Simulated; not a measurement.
# Timings for CrSe2: PBE, B3LYP and more

The system is a crystal of composition CrSe2. A run at the B3LYP level (3 atoms, 5×5×3 k mesh) finished in 48 s, on one NVIDIA H100 GPU and 2 threads of an AMD EPYC 7R13 (Zen 3).

Cell: 3 atoms, space group P-3m1, edges of 3.528, 3.528 and 5.773 Å, angles of 90°, 90° and 120°, 20.74 Å³ per atom. Single points with forces and stress, run with an electronic-structure code. Settings: plane waves to 420 eV with PAW; a 5×5×3 k mesh; spin-polarised.

| Method | Gap (eV) | Pressure (GPa) | Largest force (eV/Å) | Net moment (μB) | Wall time | Hardware | Notes |
| --- | --- | --- | --- | --- | --- | --- | --- |
| PBE-D3(BJ)+U | none | 2.1 | 0.618 | 2.67 | 3.3 s | 4 threads, Arm Neoverse N1 | U = 3.7 eV on Cr; also populations |
| HF | none | 14.4 | 0.461 | 2.16 | 70 s | 1 × NVIDIA H100 + 2 threads, AMD EPYC 7R13 (Zen 3) |  |
| B3LYP | none | 4.5 | 0.156 | 2.35 | 48 s | 1 × NVIDIA H100 + 2 threads, AMD EPYC 7R13 (Zen 3) |  |
| HSE06 | none | 0.7 | 0.033 | 2.36 | 8.1 min | 2 threads, Arm Neoverse V1 | also bands on a path |
| PBE0 | none | 0.6 | 0.018 | 2.35 | 40 s | 1 × NVIDIA H100 + 2 threads, AMD EPYC 7R13 (Zen 3) |  |

No ratio to PBE-D3(BJ)+U is drawn for B3LYP, HSE06 or PBE0, since the runs differ in hardware and settings.

The starting cell is the same as above. Relaxations of cell and atoms, computed with an electronic-structure code. Settings: spin-polarised.

| Method | Basis | k mesh | Relaxed volume (Å³/atom) | Gap (eV) | Net moment (μB) | Wall time | Hardware | Notes |
| --- | --- | --- | --- | --- | --- | --- | --- | --- |
| revPBE-D3(BJ) | PAW, 420 eV | 9×9×5 | 19.16 | none | 2.24 | 43 s | 2 threads, Intel Xeon 6975P-C (Granite Rapids) |  |
| r²SCAN | PAW, 500 eV | 15×15×8 | 20.93 | none | 2.32 | 8.4 min | 1 thread, Arm Neoverse V1 | also populations |

No ratio is drawn from the two times, since the runs differ in hardware and settings.

The r²SCAN run was launched with `dft run input.yaml --threads 1 --pin off --max-ram 2560MiB --backend cpu --events-out ev --progress --plain --runs-dir out`.

Times are wall-clock times, each measured once on a host shared with other jobs, which makes it rough. Other jobs may have used the GPU too. The times of the program are those of a development build of December 2026. With spin, its times can include a search for a lower state. Some runs may not have reached the lowest state. Results belong to these settings; their convergence is not shown here.
